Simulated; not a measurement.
# How long does r²SCAN take for ScGe3?

The system is a crystal of composition ScGe3. A relaxation of cell and atoms at the r²SCAN level (4 atoms, 8×8×8 k mesh) needed 40 s, on 2 threads of an Arm Neoverse V2, building on an earlier run. Every run below took under a minute.

Starting cell: 4 atoms, space group Pm-3m, edges of 4.065 Å, angles of 90°, 16.79 Å³ per atom. Relaxation of cell and atoms, computed with an electronic-structure code. Further output: DOS, Bader charges, populations and fields on a grid. Settings: plane waves to 500 eV with PAW; an 8×8×8 k mesh; no spin polarisation; started from an earlier run. r²SCAN took 40 s on 2 threads of an Arm Neoverse V2. Result: relaxed volume 18.05 Å³/atom, no gap.

Starting cell: 4 atoms, space group Pm-3m, edges of 4.139 Å, angles of 90°, 17.72 Å³ per atom. Relaxation of cell and atoms, run with an electronic-structure code. Settings: plane waves to 420 eV with PAW; a 12×12×12 k mesh; no spin polarisation. PBE took 52 s on 1 thread of an Arm Neoverse V2. Result: relaxed volume 18.50 Å³/atom, no gap.

The r²SCAN run was launched with `dft run input.yaml --threads 2 --pin off --max-ram 2560MiB --backend cpu --events-out ev --progress --plain --runs-dir out`.

Times are wall-clock times, each measured once on a host shared with other jobs, which makes it rough. The program was a development build of December 2026, and later builds may differ in speed. Results belong to these settings; their convergence is not shown here.
